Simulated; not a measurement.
# Timings for Li32CCl31: PBEsol and HSE06

The system is a supercell of composition Li32CCl31 with a charge of −1 per cell. A run at the HSE06 level (64 atoms, 1×1×1 shifted k mesh) needed 6.5 min, on 7 threads of an Arm Neoverse V2. Every run below took under ten minutes.

Cell: 64 atoms, edges of 10.133 Å, angles of 90°, 16.26 Å³ per atom. Single point with forces, populations and analysis of states, computed with an electronic-structure code. Settings: plane waves to 420 eV with PAW; a 1×1×1 shifted k mesh; no spin polarisation; symmetry off. HSE06 took 6.5 min on 7 threads of an Arm Neoverse V2. Result: gap 1.31 eV, largest force 0.206 eV/Å.

Starting cell: 64 atoms, edges of 10.133 Å, angles of 90°, 16.26 Å³ per atom. Its atoms' positions may differ from those above. Relaxation of the atoms, computed with an electronic-structure code. Further output: populations. Settings: plane waves to 420 eV with PAW; a 1×1×1 shifted k mesh; no spin polarisation; symmetry off. PBEsol took 43 s on 7 threads of an Arm Neoverse V2. Result: no gap.

The HSE06 run was launched with `dft run in.yaml --threads 7 --pin off --max-ram 13300MiB --runs-dir r --events-out ev --progress --plain`.

Each time is the wall time of a single run on a shared host, where other jobs can slow it. The program was a development build of December 2026, and later builds may differ in speed. Gaps lie between the cell's highest filled and lowest empty level on the k mesh. The 1×1×1 mesh is coarse, and a denser one would cost more. Results belong to these settings; their convergence is not shown here.
